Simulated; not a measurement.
# The cost of calculations on C5H3BrOS

C5H3BrOS (SMILES S=c1ccocc1Br) has 11 atoms, and is taken here as neutral and with spin multiplicity 1. A run at the r²SCAN-D4/def2-SVP level (149 basis functions) needed 4.2 s, on 4 threads of an Arm Neoverse N1.

Neighbour distances include: C–Br 1.89 Å, C–S 1.64 Å, C–O 1.34 Å, C–C 1.35 to 1.44 Å. Single points, run with an electronic-structure code. Hardware for each run: 4 threads of an Arm Neoverse N1.

| Method | Basis | Energy (hartree) | Wall time | Notes |
| --- | --- | --- | --- | --- |
| r²SCAN-D4 | def2-SVP (149 functions) | −3239.05770 | 4.2 s | no search from other starts |
| HF | STO-3G (60 functions) | −3200.37894 | 0.48 s |  |

No ratio is drawn from the two times, since the runs differ in settings.

The r²SCAN-D4/def2-SVP run was launched with `dft run input.yaml --threads 4 --pin off --max-ram 7830MiB --events-out events.jsonl --progress --plain --runs-dir runs`.

Times are wall-clock times, each measured once on a host shared with other jobs, which makes it rough. The times of the program are those of a development build of December 2026. Unless noted, its times include a search for a lower state from other starts. The results hold for the settings shown, and need not be converged.
